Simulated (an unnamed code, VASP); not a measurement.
# The cost of calculations on In9GaSbAs9

The system is an interface cell of composition In9GaSbAs9. A run at the HSE06 level (20 atoms, 4×4×1 k mesh) finished in 20 s in the unnamed code, on one NVIDIA GB200 GPU and 8 threads of an Arm Neoverse V2.

Cell: 20 atoms, edges of 4.304, 4.304 and 30.460 Å, angles of 90°. Single point with forces, populations and analysis of states, run with the unnamed code. Settings: plane waves to 420 eV with PAW; a 4×4×1 k mesh; no spin polarisation. HSE06 took 20 s on one NVIDIA GB200 GPU and 8 threads of an Arm Neoverse V2. Result: gap 0.27 eV, largest force 0.083 eV/Å.

The cell is the same as above. Single point with forces and stress, run with VASP 6.6.1. Settings: plane waves to 400 eV with PAW (As, Ga_d, In_d, Sb); a 6×6×1 k mesh; no spin polarisation; PBEsol. Result: gap 0.07 eV, largest force 0.016 eV/Å.

The HSE06 run was launched with `dft run in.yaml --threads 8 --pin off --max-ram 118750MiB --runs-dir r --events-out ev --progress --plain --backend cuda --devices 0, --max-vram 170GiB`.

Times are wall-clock times, each measured once on a host shared with other jobs, which makes it rough. Other jobs may have used the GPU too. The times of the unnamed code are those of a development build of December 2026. Gaps lie between the cell's highest filled and lowest empty level on the k mesh. The results hold for the settings shown, and need not be converged.
